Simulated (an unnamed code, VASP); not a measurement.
# What PBE and B3LYP cost for Bi

The system is a crystal of composition Bi. A relaxation of cell and atoms at the B3LYP level (2 atoms, 3×3×5 k mesh) finished in 1.9 min in the unnamed code, on one NVIDIA H100 GPU and 2 threads of an AMD EPYC 7R13 (Zen 3).

Starting cell: 2 atoms, space group C2/m, edges of 4.689, 4.689 and 3.359 Å, angles of 106.2°, 106.2° and 83.8°, 34.03 Å³ per atom. Relaxations of cell and atoms, computed with the unnamed code. Settings: no spin polarisation.

| Method | Basis | k mesh | Relaxed volume (Å³/atom) | Gap (eV) | Wall time | Hardware | Notes |
| --- | --- | --- | --- | --- | --- | --- | --- |
| PBE | PAW, 420 eV | 6×6×9 | 34.08 | none | 48 s | 2 threads, Intel Xeon at 2.5 GHz (Skylake/Cascade Lake) |  |
| r²SCAN | PAW, 500 eV | 6×6×9 | 35.39 | none | 2.8 min | 2 threads, Arm Neoverse V1 |  |
| HF | PAW, 420 eV | 3×3×5 | 37.12 | none | 70 s | 1 × NVIDIA H100 + 2 threads, AMD EPYC 7R13 (Zen 3) | also fields on a grid |
| B3LYP | PAW, 420 eV | 3×3×5 | 36.58 | none | 1.9 min | 1 × NVIDIA H100 + 2 threads, AMD EPYC 7R13 (Zen 3) |  |
| PBE0 | PAW, 420 eV | 3×3×5 | 33.24 | none | 38 s | 1 × NVIDIA H100 + 2 threads, AMD EPYC 7R13 (Zen 3) | also fields on a grid |
| PBEsol0 | PAW, 420 eV | 3×3×5 | 32.12 | none | 44 s | 1 × NVIDIA H100 + 2 threads, AMD EPYC 7R13 (Zen 3) | also fields on a grid |

No ratio to PBE is drawn for the higher levels, since the runs differ in hardware and settings. A busy host probably lengthened the runs of B3LYP, PBE0 and PBEsol0.

The cell is the same as at the start above. Single points with forces and stress, run with VASP 6.6.1. Settings: plane waves to 520 eV with PAW (Bi_d); no spin polarisation.

| Method | k mesh | Gap (eV) | Pressure (GPa) | Largest force (eV/Å) |
| --- | --- | --- | --- | --- |
| LDA | 4×4×5 | none | −3.5 | 0.191 |
| r²SCAN | 4×4×5 | none | −0.8 | 0.251 |
| B3LYP | 3×3×5 | none | 1.4 | 0.403 |

Each step of the B3LYP (VASP) run was launched with `mpirun -np 1 vasp_std > vasp.out`.

Times are wall-clock times, each measured once on a shared host, where other jobs can slow it. Other jobs may have used the GPU too. The unnamed code was a development build of December 2026, and later builds may differ in speed. The 3×3×5 mesh is coarse, and a denser one would cost more. Results belong to these settings; their convergence is not shown here.
